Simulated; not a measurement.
# The cost of calculations on YRh4B4

The system is a crystal of composition YRh4B4. A relaxation of cell and atoms at the r²SCAN level (18 atoms, 6×6×5 k mesh) needed 3.1 min, on 6 threads of an Arm Neoverse N1. Every run below took under ten minutes.

Starting cell: 18 atoms, space group P4_2/nmc, edges of 5.308, 5.308 and 7.403 Å, angles of 90°, 11.59 Å³ per atom. Relaxations of cell and atoms, computed with an electronic-structure code. Settings: no spin polarisation.
- PBE (plane waves to 420 eV with PAW; 4×4×4 mesh): 5.0 min on 1 thread of an Intel Xeon at 2.5 GHz (Skylake/Cascade Lake); relaxed volume 11.76 Å³/atom, no gap
- r²SCAN (plane waves to 500 eV with PAW (an earlier set); 6×6×5 mesh): 3.1 min on 6 threads of an Arm Neoverse N1; relaxed volume 11.62 Å³/atom, no gap

No cost ratio is given, since the runs differ in hardware and settings.

The r²SCAN run was launched with `dft run input.yaml --threads 6 --pin off --max-ram 14336MiB --backend cpu --events-out ev --progress --plain --runs-dir out`.

Times are wall-clock times, each measured once on a host shared with other jobs, which makes it rough. The program was a development build of December 2026, and later builds may differ in speed. Results belong to these settings; their convergence is not shown here.
